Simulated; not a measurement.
# C2H8AlNSi: results and run times by method

C2H8AlNSi (SMILES N=[CH][AlH][CH2][SiH3]) has 13 atoms, and is taken here as neutral and with spin multiplicity 1. A run at the CCSD(T)/def2-TZVPP level (289 basis functions) needed 2.1 min, on 4 threads of an Intel Xeon Platinum 8175M (Skylake). Every run below took under five minutes.

Neighbour distances include: Si–C 1.87 Å, Al–C 1.95 to 1.98 Å, C–N 1.28 Å, Si–H 1.49 Å. Single points, computed with an electronic-structure code. Hardware for each run: 4 threads of an Intel Xeon Platinum 8175M (Skylake).

| Method | Basis | Energy (hartree) | Correlation energy (hartree) | HOMO–LUMO gap (eV) | Dipole (D) | Wall time | Notes |
| --- | --- | --- | --- | --- | --- | --- | --- |
| PBE-D4 | def2-TZVPP (289 functions) | −667.27175 | – | 2.55 | 2.27 | 3.6 s | also forces |
| r²SCAN-D4 | def2-TZVPP (289 functions) | −667.59910 | – | 2.98 | 2.36 | 6.0 s | also forces |
| B3LYP-D4 | def2-TZVPP (289 functions) | −667.80474 | – | 4.36 | 2.43 | 7.0 s | also forces |
| PBE0-D4 | def2-TZVPP (289 functions) | −667.33780 | – | 4.77 | – | 4.4 s |  |
| ωB97X-V | def2-TZVPP (289 functions) | −667.60881 | – | 9.15 | – | 11 s |  |
| B2PLYP | def2-TZVPP (289 functions) | −667.37711 | – | – | – | 7.5 s | 13 frozen orbitals |
| MP2 | def2-QZVPP (551 functions) | −666.55070 | −0.79287 | – | – | 34 s | 13 frozen orbitals |
| CCSD(T) | def2-TZVPP (289 functions) | −666.56833 | −0.83296 | – | – | 2.1 min | 13 frozen orbitals |

At the same numerical settings on the same kind of machine, r²SCAN-D4/def2-TZVPP took about 1.7 times as long as PBE-D4/def2-TZVPP, and B3LYP-D4/def2-TZVPP about 1.9 times. No ratio to PBE-D4/def2-TZVPP is drawn for the other higher levels, since the runs differ in settings.

The CCSD(T)/def2-TZVPP run was launched with `dft run in.yaml --threads 4 --pin off --events-out ev --progress --plain --max-ram 10444MiB`.

Each time is the wall time of a single run on a host shared with other jobs, which makes it rough. The program was a development build of December 2026, and later builds may differ in speed. Unless noted, its times include a search for a lower state from other starts. Results belong to these settings; their convergence is not shown here.
